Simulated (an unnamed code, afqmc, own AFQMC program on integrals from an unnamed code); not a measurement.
What PBE and CCSD(T) cost for C2H7ClNO2Ta

C2H7ClNO2Ta has 14 atoms, and is taken here as neutral and with spin multiplicity 1. A run at the CCSD(T)/def2-QZVPP level (646 basis functions) finished in 3.9 min in the unnamed code, on one NVIDIA H100 GPU and 2 threads of an AMD EPYC 7R13 (Zen 3).

Neighbour distances include: Ta–Cl 2.35 Å, Ta–O 1.89 to 1.91 Å, Ta–N 1.77 Å, C–O 1.39 Å. Single points, computed with the unnamed code. Settings: core potential. Each one ran with one NVIDIA H100 GPU and 2 threads of an AMD EPYC 7R13 (Zen 3).

Method   Basis                       Energy (hartree)  Correlation energy (hartree)  Wall time  Notes
PBE      def2-TZVP (274 functions)   −802.71369        –                             2.2 s      unrestricted
r²SCAN   def2-TZVP (274 functions)   −803.04891        –                             3.1 s      unrestricted
HF       def2-SVP (155 functions)    −799.70168        –                             3.0 s      unrestricted
B3LYP    def2-TZVP (274 functions)   −803.23760        –                             2.6 s      unrestricted
PBE0     def2-TZVP (274 functions)   −802.70809        –                             3.0 s      unrestricted
ωB97M-V  def2-TZVP (274 functions)   −802.97161        –                             5.0 s      unrestricted
B2PLYP   def2-TZVP (274 functions)   −802.66860        –                             3.4 s      14 frozen orbitals; unrestricted
CCSD(T)  def2-TZVPP (351 functions)  −801.72388        −1.50099                      6.5 s      14 frozen orbitals
CCSD(T)  def2-QZVPP (646 functions)  −801.84672        −1.59704                      3.9 min    14 frozen orbitals

No ratio to PBE/def2-TZVP is drawn for the higher levels, because of different settings or searches for a lower state.

The geometry is the same as above. Single point, computed with afqmc (an in-house AFQMC program). Settings: def2-SVP (155 functions); 44 correlated electrons; integrals made beforehand. AFQMC/CISD (phaseless, with the CISD trial state; statistical error 0.98 millihartree) result: energy −800.90143 hartree.

The CCSD(T)/def2-QZVPP run was launched with:
    dft run in.yaml --threads 2 --pin off --events-out ev --progress --plain --max-ram 34560MiB --backend cuda --devices 0, --max-vram 37GiB

Each time is the wall time of a single run on a shared host, where other jobs can slow it. Other jobs may have used the GPU too. The unnamed code was a development build of December 2026, and later builds may differ in speed. Unless noted, its times include a search for a lower state from other starts. The results hold for the settings shown, and need not be converged.
